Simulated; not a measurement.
# How long does CCSD(T) take for BSiH3Te?

BSiH3Te (SMILES B1[SiH2][Te]1) has 6 atoms, and is taken here as neutral and with spin multiplicity 1. A run at the CCSD(T)/def2-TZVPP level (165 basis functions) took 31 s, on 2 threads of an Arm Neoverse V2.

Neighbour distances include: Si–Te 2.51 Å, B–Te 2.12 Å, B–Si 1.94 Å, Si–H 1.48 Å. Single points, run with an electronic-structure code. Settings: def2-TZVPP (165 functions); core potential. Each one ran with 2 threads of an Arm Neoverse V2.

| Method | Energy (hartree) | Correlation energy (hartree) | HOMO–LUMO gap (eV) | Wall time | Notes |
| --- | --- | --- | --- | --- | --- |
| PBE-D4 | −583.98208 | – | – | 1.4 s |  |
| r²SCAN-D4 | −584.23933 | – | – | 3.0 s |  |
| B3LYP-D4 | −584.29944 | – | – | 2.0 s |  |
| PBE0-D4 | −584.03369 | – | 4.97 | 1.9 s |  |
| ωB97M-V | −584.10427 | – | – | 7.0 s |  |
| CCSD(T) | −583.07765 | −0.71087 | – | 31 s | 10 frozen orbitals |

On like hardware and at like settings, r²SCAN-D4 took about 2.1 times as long as PBE-D4, ωB97M-V about 4.8 times and CCSD(T) about 21 times.

The CCSD(T) run was launched with `dft run in.yaml --threads 2 --pin off --events-out ev --progress --plain --max-ram 4352MiB`.

Times are wall-clock times, each measured once on a shared host, where other jobs can slow it. The program was a development build of December 2026, and later builds may differ in speed. Unless noted, its times include a search for a lower state from other starts. The results hold for the settings shown, and need not be converged.
